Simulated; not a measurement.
# The cost of calculations on GeSiHSBr

GeSiHSBr (SMILES [SH+]1[Si-]2[Br+][Ge-]12) has 5 atoms, and is taken here as neutral and with spin multiplicity 1. A run at the CCSD(T)/def2-SVP level (105 basis functions) finished in 35 s, on 1 thread of an AMD EPYC (Zen 3). Every run below took under a minute.

Neighbour distances include: Ge–Br 2.63 Å, Si–Br 2.53 Å, Ge–S 2.51 Å, Ge–Si 2.48 Å. Single points, run with an electronic-structure code. Hardware for each run: 1 thread of an AMD EPYC (Zen 3).

| Method | Basis | Energy (hartree) | Correlation energy (hartree) | Wall time | Notes |
| --- | --- | --- | --- | --- | --- |
| MP2 | def2-TZVPP (194 functions) | −5335.66976 | −0.79338 | 28 s | 28 frozen orbitals |
| CCSD(T) | def2-SVP (105 functions) | −5334.76247 | −0.70620 | 35 s | 28 frozen orbitals |

No cost ratio is given, since the runs differ in settings.

The CCSD(T)/def2-SVP run was launched with `dft run input.yaml --threads 1 --pin off --max-ram 2610MiB --events-out events.jsonl --progress --plain --runs-dir runs`.

Each time is the wall time of a single run on a host shared with other jobs, which makes it rough. The program was a development build of December 2026, and later builds may differ in speed. Unless noted, its times include a search for a lower state from other starts. Results belong to these settings; their convergence is not shown here.
